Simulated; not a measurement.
# Timings for V2B2: PBE, PBE-QIDH and more

V2B2 has 4 atoms, and is taken here as neutral and with spin multiplicity 1. A run at the PBE-QIDH/def2-TZVP level (152 basis functions) took 7.5 s, on 4 threads of an AMD EPYC 9R45 (Zen 5), building on an earlier run. Every run below took under ten seconds.

Neighbour distances: V–V 2.01 Å, V–B 1.93 Å. Single points, computed with an electronic-structure code. Settings: def2-TZVP (152 functions); no search from other starts; started from an earlier run. Each one ran with 4 threads of an AMD EPYC 9R45 (Zen 5).

| Method | Energy (hartree) | HOMO–LUMO gap (eV) | Dipole (D) | Wall time | Notes |
| --- | --- | --- | --- | --- | --- |
| PBE-D4 | −1936.99077 | 0.65 | 1.09 | 0.85 s | also forces |
| r²SCAN-D4 | −1937.37118 | 0.74 | – | 1.4 s |  |
| PBE0-D4 | −1936.90945 | 2.29 | – | 1.0 s |  |
| ωB97M-V | −1937.20789 | 6.19 | – | 9.0 s |  |
| PBE-QIDH | −1936.69622 | – | – | 7.5 s | 12 frozen orbitals |

No ratio to PBE-D4 is drawn for the higher levels, since the runs differ in settings.

The PBE-QIDH run was launched with `dft run in.yaml --threads 4 --pin off --events-out ev --progress --plain --max-ram 3916MiB`.

Each time is the wall time of a single run on a shared host, where other jobs can slow it. The times of the program are those of a development build of December 2026. The results hold for the settings shown, and need not be converged.
